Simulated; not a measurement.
# What PBE and PBE0 cost for C18H8F6O4

C18H8F6O4 has 36 atoms, and is taken here with a charge of −1 and with spin multiplicity 2. A run at the PBE0-D4/def2-TZVP level (916 basis functions) needed 16 s, on one NVIDIA H100 GPU and 2 threads of an AMD EPYC 7R13 (Zen 3).

Neighbour distances: C–F 1.34 Å, C–O 1.36 Å, C–C 1.37 to 1.49 Å, C–H 1.09 Å. Single points, run with an electronic-structure code. Settings: def2-TZVP (916 functions); unrestricted; no search from other starts; density fitting. Each one ran with one NVIDIA H100 GPU and 2 threads of an AMD EPYC 7R13 (Zen 3).
- PBE-D4 (started from an earlier run): 14 s; energy −1589.67416 hartree
- PBE0-D4: 16 s; energy −1589.68097 hartree

No cost ratio is given, since the runs differ in settings. The highest filled level lies above zero in at least one run, where the extra charge is then held only by the finite basis.

The PBE0-D4 run was launched with `dft run in.yaml --threads 2 --pin off --events-out ev --progress --plain --max-ram 32768MiB --backend cuda --devices 0, --max-vram 18GiB`.

Each time is the wall time of a single run on a shared host, where other jobs can slow it. Other jobs may have used the GPU too. The program was a development build of December 2026, and later builds may differ in speed. The results hold for the settings shown, and need not be converged.
